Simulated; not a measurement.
# CH3OSSi at 6 levels of theory: results, times and hardware

CH3OSSi has 7 atoms, and is taken here with a charge of −1 and with spin multiplicity 1. A run at the CCSD(T)/def2-TZVPPD level (227 basis functions) took 2.0 min, on 2 threads of an Arm Neoverse V2. Every run below took under five minutes.

Neighbour distances: S–O 1.51 Å, C–S 1.57 Å, Si–C 1.82 Å, Si–H 1.50 Å. Single points, run with an electronic-structure code. Settings: def2-TZVPPD (227 functions). Each one ran with 2 threads of an Arm Neoverse V2.

| Method | Energy (hartree) | Correlation energy (hartree) | HOMO–LUMO gap (eV) | Wall time | Notes |
| --- | --- | --- | --- | --- | --- |
| PBE-D4 | −802.43859 | – | – | 3.3 s |  |
| r²SCAN-D4 | −802.76491 | – | – | 6.0 s |  |
| B3LYP-D4 | −802.92568 | – | – | 4.7 s |  |
| PBE0-D4 | −802.48603 | – | 4.69 | 4.5 s |  |
| ωB97M-V | −802.78841 | – | – | 15 s |  |
| CCSD(T) | −801.73918 | −0.78912 | – | 2.0 min | 12 frozen orbitals |

On like hardware and at like settings, r²SCAN-D4 took about 1.8 times as long as PBE-D4, ωB97M-V about 4.6 times and CCSD(T) about 38 times.

The CCSD(T) run was launched with `dft run in.yaml --threads 2 --pin off --events-out ev --progress --plain --max-ram 4352MiB`.

Times are wall-clock times, each measured once on a host shared with other jobs, which makes it rough. The program was a development build of December 2026, and later builds may differ in speed. Unless noted, its times include a search for a lower state from other starts. Results belong to these settings; their convergence is not shown here.
